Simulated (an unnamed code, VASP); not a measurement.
# How long does r²SCAN take for Zr12?

The system is a slab of composition Zr12. A relaxation of the atoms at the r²SCAN level (12 atoms, 11×6×1 k mesh) took 4.6 min in the unnamed code, on 2 threads of an AMD EPYC 9R45 (Zen 5).

Starting cell: 12 atoms, edges of 3.246, 6.088 and 27.750 Å, angles of 90°, 90° and 105.5°. Relaxation of the atoms, run with the unnamed code. Settings: plane waves to 500 eV with PAW; an 11×6×1 k mesh; no spin polarisation. r²SCAN took 4.6 min on 2 threads of an AMD EPYC 9R45 (Zen 5). Result: no gap.

Another structure of this composition: 12 atoms, edges of 3.234, 5.167 and 30.937 Å, angles of 90°. Single point with forces, stress and fields on a grid, run with VASP 6.6.1. Settings: plane waves to 400 eV with PAW (Zr_sv); a 10×7×1 k mesh; no spin polarisation; PBE. Result: no gap, largest force 0.009 eV/Å.

The r²SCAN run was launched with `dft run input.yaml --threads 2 --pin off --max-ram 5120MiB --backend cpu --events-out ev --progress --plain --runs-dir out`.

Each time is the wall time of a single run on a host shared with other jobs, which makes it rough. The times of the unnamed code are those of a development build of December 2026. The results hold for the settings shown, and need not be converged.
